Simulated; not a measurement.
# What HF and r²SCAN cost for CH2BIZn

CH2BIZn has 6 atoms, and is taken here as neutral and with spin multiplicity 1. A run at the r²SCAN-D4/def2-SVP level (95 basis functions) took 3.9 s, on 1 thread of an Arm Neoverse V1.

Neighbour distances include: Zn–I 3.13 Å, C–I 2.16 Å, Zn–B 2.02 Å, B–C 1.41 Å. Single points, run with an electronic-structure code. Each run used 1 thread of an Arm Neoverse V1.

| Method | Basis | Energy (hartree) | Wall time | Notes |
| --- | --- | --- | --- | --- |
| r²SCAN-D4 | def2-SVP (95 functions) | −2140.93147 | 3.9 s | no search from other starts; core potential |
| HF | STO-3G (57 functions) | −8670.84668 | 6.3 s |  |

No cost ratio is given, since the runs differ in settings.

The r²SCAN-D4/def2-SVP run was launched with `dft run input.yaml --threads 1 --pin off --max-ram 2610MiB --events-out events.jsonl --progress --plain --runs-dir runs`.

Times are wall-clock times, each measured once on a host shared with other jobs, which makes it rough. The program was a development build of December 2026, and later builds may differ in speed. Unless noted, its times include a search for a lower state from other starts. The results hold for the settings shown, and need not be converged.
